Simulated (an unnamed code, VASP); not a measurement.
The cost of calculations on RbSeBr3

The system is a crystal of composition RbSeBr3. A relaxation of cell and atoms at the r²SCAN+rVV10 level (10 atoms, 4×4×4 k mesh) took 2.3 min in the unnamed code, on 4 threads of an Intel Xeon at 2.5 GHz (Skylake/Cascade Lake).

Starting cell: 10 atoms, space group Pm-3m, edges of 7.662 Å, angles of 60°, 31.81 Å³ per atom. Relaxation of cell and atoms, computed with the unnamed code. Settings: plane waves to 500 eV with PAW; a 4×4×4 k mesh; no spin polarisation. r²SCAN+rVV10 took 2.3 min on 4 threads of an Intel Xeon at 2.5 GHz (Skylake/Cascade Lake). Result: relaxed volume 32.00 Å³/atom, no gap.

The cell is the same as at the start above. Single point with forces and stress, run with VASP 6.6.1. Settings: plane waves to 500 eV with PAW (Br, Rb_sv, Se); a 4×4×4 k mesh; no spin polarisation; PBEsol. Result: no gap, pressure 0.0 GPa.

The r²SCAN+rVV10 run was launched with:
    dft run input.yaml --threads 4 --pin off --max-ram 4608MiB --backend cpu --events-out ev --progress --plain --runs-dir out

Each time is the wall time of a single run on a shared host, where other jobs can slow it. The times of the unnamed code are those of a development build of December 2026. The results hold for the settings shown, and need not be converged.
